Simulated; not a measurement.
# What PBEsol and HSE06 cost for Si55O108

The system is a supercell of composition Si55O108 with a charge of −1 per cell. A run at the HSE06 level (163 atoms, 1×1×1 shifted k mesh) finished in 2.6 min, on one NVIDIA GB200 GPU and 8 threads of an Arm Neoverse V2. Every run below took under five minutes.

Cell: 163 atoms, edges of 14.852, 14.852 and 10.886 Å, angles of 90°, 90° and 120°, 12.76 Å³ per atom. Single point with forces, populations and analysis of states, computed with an electronic-structure code. Settings: plane waves to 420 eV with PAW; a 1×1×1 shifted k mesh; spin-polarised; symmetry off. HSE06 took 2.6 min on one NVIDIA GB200 GPU and 8 threads of an Arm Neoverse V2. Result: gap 2.32 eV, largest force 0.536 eV/Å, net moment 1.00 μB.

The forces show that the atoms are well away from equilibrium.

Starting cell: 163 atoms, edges of 14.852, 14.852 and 10.886 Å, angles of 90°, 90° and 120°, 12.76 Å³ per atom. Its atoms' positions may differ from those above. Relaxation of the atoms, run with an electronic-structure code. Further output: populations. Settings: plane waves to 420 eV with PAW; a 1×1×1 shifted k mesh; spin-polarised; symmetry off. PBEsol took 41 s on one NVIDIA GB200 GPU and 8 threads of an Arm Neoverse V2. Result: gap 1.00 eV, net moment 1.00 μB.

The HSE06 run was launched with `dft run in.yaml --threads 8 --pin off --max-ram 118750MiB --runs-dir r --events-out ev --progress --plain --backend cuda --devices 0, --max-vram 170GiB`.

Each time is the wall time of a single run on a host shared with other jobs, which makes it rough. Other jobs may have used the GPU too. The program was a development build of December 2026, and later builds may differ in speed. With spin, its times can include a search for a lower state. Gaps lie between the cell's highest filled and lowest empty level on the k mesh. Some runs may not have reached the lowest state. The results hold for the settings shown, and need not be converged.
